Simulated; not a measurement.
# CH3BSi2: results and run times by method

CH3BSi2 (SMILES B=[Si]=C=[SiH2]) has 7 atoms, and is taken here as neutral and with spin multiplicity 1. A run at the CCSD(T)/def2-TZVPP level (188 basis functions) finished in 2.1 min, on 2 threads of an Arm Neoverse N1. Every run below took under five minutes.

Neighbour distances: Si–C 1.69 Å, B–Si 1.89 Å, Si–H 1.48 Å, B–H 1.19 Å. Single points, run with an electronic-structure code. Settings: def2-TZVPP (188 functions). Hardware for each run: 2 threads of an Arm Neoverse N1.
- PBE-D4: 4.1 s; energy −643.18359 hartree
- r²SCAN-D4: 8.5 s; energy −643.46857 hartree
- B3LYP-D4: 4.3 s; energy −643.62095 hartree
- PBE0-D4: 4.7 s; energy −643.22955 hartree, HOMO–LUMO gap 2.30 eV
- ωB97M-V: 17 s; energy −643.47891 hartree
- CCSD(T) (12 frozen orbitals): 2.1 min; energy −642.51164 hartree, correlation energy −0.55242 hartree

At the same numerical settings on the same kind of machine, r²SCAN-D4 took about 2.1 times as long as PBE-D4, ωB97M-V about 4.1 times and CCSD(T) about 31 times.

The CCSD(T) run was launched with `dft run in.yaml --threads 2 --pin off --events-out ev --progress --plain --max-ram 4352MiB`.

Each time is the wall time of a single run on a shared host, where other jobs can slow it. The times of the program are those of a development build of December 2026. Unless noted, its times include a search for a lower state from other starts. The results hold for the settings shown, and need not be converged.
